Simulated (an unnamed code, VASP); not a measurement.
# Cs3TaS4: results and run times by method

The system is a periodic cell of composition Cs3TaS4. A run at the r²SCAN level (32 atoms, 3×3×3 k mesh) needed 2.8 min in the unnamed code, on 4 threads of an Arm Neoverse N1.

Cell: 32 atoms, space group Pnma, edges of 9.921, 11.507 and 9.941 Å, angles of 90°, 35.46 Å³ per atom. Single points with forces, stress, populations and field gradients, run with the unnamed code. Settings: a 3×3×3 k mesh; no spin polarisation. Each one ran with 4 threads of an Arm Neoverse N1.

| Method | Basis | Gap (eV) | Pressure (GPa) | Largest force (eV/Å) | Wall time | Notes |
| --- | --- | --- | --- | --- | --- | --- |
| PBE | PAW, 420 eV | 2.94 | 1.1 | 0.008 | 92 s | also fields on a grid |
| r²SCAN | PAW, 500 eV | 3.27 | 0.3 | 0.225 | 2.8 min |  |

The cell is the same as above. Single point with forces, stress and field gradients, run with VASP 6.6.1. Settings: plane waves to 440 eV with PAW (Cs_sv, S, Ta_pv); a 3×3×3 k mesh; no spin polarisation. r²SCAN result: gap 3.27 eV, pressure 0.4 GPa, largest force 0.212 eV/Å.

The r²SCAN (unnamed code) run was launched with `dft run input.yaml --threads 4 --pin off --max-ram 8192MiB --backend cpu --events-out ev --progress --plain --runs-dir out`.

Each time is the wall time of a single run on a host shared with other jobs, which makes it rough. The times of the unnamed code are those of a development build of December 2026. Gaps are read on the k mesh, which can miss the band edges. Results belong to these settings; their convergence is not shown here.
